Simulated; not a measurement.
# C4H6Cl2O: results and run times by method

C4H6Cl2O (SMILES ClCC1OCC1Cl) has 13 atoms, and is taken here as neutral and with spin multiplicity 1. A run at the r²SCAN-D4/def2-SVP level (136 basis functions) finished in 1.6 s, on 4 threads of an Arm Neoverse V1. Every run below took under ten seconds.

Neighbour distances: C–Cl 1.77 to 1.78 Å, C–O 1.43 Å, C–C 1.52 to 1.54 Å, C–H 1.09 to 1.10 Å. Single points, run with an electronic-structure code. Hardware for each run: 4 threads of an Arm Neoverse V1.

| Method | Basis | Energy (hartree) | Wall time | Notes |
| --- | --- | --- | --- | --- |
| r²SCAN-D4 | def2-SVP (136 functions) | −1150.96888 | 1.6 s | no search from other starts |
| HF | STO-3G (49 functions) | −1136.10951 | 0.18 s |  |

No cost ratio is given, since the runs differ in settings.

The r²SCAN-D4/def2-SVP run was launched with `dft run input.yaml --threads 4 --pin off --max-ram 7830MiB --events-out events.jsonl --progress --plain --runs-dir runs`.

Times are wall-clock times, each measured once on a host shared with other jobs, which makes it rough. The times of the program are those of a development build of December 2026. Unless noted, its times include a search for a lower state from other starts. The results hold for the settings shown, and need not be converged.
